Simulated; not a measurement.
What r²SCAN and PBE0 cost for BSnSiH6Cl

BSnSiH6Cl (SMILES [BH3-][Sn+]([SiH3])[Cl]) has 10 atoms, and is taken here as neutral and with spin multiplicity 3, which need not be its ground state. A run at the PBE0/def2-TZVPD level (236 basis functions) finished in 19 s, on 2 threads of an AMD EPYC 7R43 (Zen 3). Every run below took under a minute.

Neighbour distances include: Sn–Cl 2.39 Å, Sn–Si 2.62 Å, B–Sn 2.22 Å, Si–H 1.49 Å. Single point, run with an electronic-structure code. Settings: def2-TZVPD (236 functions); unrestricted; core potential. PBE0 took 19 s on 2 threads of an AMD EPYC 7R43 (Zen 3). Result: energy −992.10571 hartree.

Another geometry was used too. Neighbour distances include: Sn–Cl 2.39 Å, Sn–Si 2.69 Å, B–Sn 2.47 Å, Si–H 1.47 to 1.48 Å. Single point, computed with an electronic-structure code. Settings: def2-SVP (106 functions); unrestricted; no search from other starts; core potential. r²SCAN-D4 took 5.1 s on 2 threads of an AMD EPYC 7R43 (Zen 3). Result: energy −992.12500 hartree.

The PBE0/def2-TZVPD run was launched with:
    dft run input.yaml --threads 2 --pin off --max-ram 4350MiB --events-out events.jsonl --progress --plain --runs-dir runs

Times are wall-clock times, each measured once on a host shared with other jobs, which makes it rough. The times of the program are those of a development build of December 2026. Unless noted, its times include a search for a lower state from other starts. Results belong to these settings; their convergence is not shown here.
